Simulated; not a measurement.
Pb3Te3 at 6 levels of theory: results, times and hardware

Pb3Te3 has 6 atoms, and is taken here as neutral and with spin multiplicity 1. A run at the CCSD(T)/def2-SVP level (156 basis functions) finished in 2.1 min, on 4 threads of an AMD EPYC 7B13 (Zen 3), building on an earlier run.

Neighbour distances: Pb–Pb 3.15 Å, Pb–Te 2.81 to 3.07 Å, Te–Te 2.78 Å. Single points, computed with an electronic-structure code. Settings: no search from other starts; core potential; started from an earlier run. Each run used 4 threads of an AMD EPYC 7B13 (Zen 3).

Method     Basis                      Energy (hartree)  Correlation energy (hartree)  HOMO–LUMO gap (eV)  Dipole (D)  Wall time  Notes
PBE-D4     def2-TZVP (300 functions)  −1383.07151       –                             0.68                1.11        6.0 s      also forces
B97M-V     def2-TZVP (300 functions)  −1382.90598       –                             0.66                –           18 s
r²SCAN-D4  def2-TZVP (300 functions)  −1383.55346       –                             0.90                –           11 s
HF         def2-TZVP (300 functions)  −1376.74049       –                             5.84                –           17 s
PBE0-D4    def2-TZVP (300 functions)  −1383.01588       –                             1.97                –           12 s
CCSD(T)    def2-SVP (156 functions)   −1377.39406       −0.69715                      –                   –           2.1 min    24 frozen orbitals

No ratio to PBE-D4/def2-TZVP is drawn for the higher levels, since the runs differ in settings.

The CCSD(T)/def2-SVP run was launched with:
    dft run in.yaml --threads 4 --pin off --events-out ev --progress --plain --max-ram 4787MiB

Times are wall-clock times, each measured once on a shared host, where other jobs can slow it. The program was a development build of December 2026, and later builds may differ in speed. The results hold for the settings shown, and need not be converged.
